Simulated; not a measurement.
# B15N15H34: results and run times by method

B15N15H34 has 64 atoms, and is taken here as neutral and with spin multiplicity 1. A run at the PBE0-D4/def2-SVP level (590 basis functions) finished in 15 s, on one NVIDIA H100 GPU and 2 threads of an AMD EPYC 7R13 (Zen 3), building on an earlier run. Every run below took under a minute.

Neighbour distances: B–N 1.54 to 1.60 Å, N–H 1.02 to 1.03 Å, B–H 1.21 to 1.25 Å. Single points, run with an electronic-structure code. Settings: def2-SVP (590 functions); no search from other starts; density fitting; started from an earlier run. Each run used one NVIDIA H100 GPU and 2 threads of an AMD EPYC 7R13 (Zen 3).
- PBE-D4 (also forces): 14 s; energy −1213.29511 hartree, HOMO–LUMO gap 3.24 eV, dipole 20.23 D
- r²SCAN-D4: 13 s; energy −1214.16052 hartree, HOMO–LUMO gap 4.17 eV
- PBE0-D4 (also forces): 15 s; energy −1213.49724 hartree, HOMO–LUMO gap 5.39 eV, dipole 20.77 D

No ratio to PBE-D4 is drawn for r²SCAN-D4 or PBE0-D4, because of different settings or a start from an earlier run.

The PBE0-D4 run was launched with `dft run in.yaml --threads 2 --pin off --events-out ev --progress --plain --max-ram 32768MiB --backend cuda --devices 0, --max-vram 18GiB`.

Each time is the wall time of a single run on a shared host, where other jobs can slow it. Other jobs may have used the GPU too. The times of the program are those of a development build of December 2026. The results hold for the settings shown, and need not be converged.
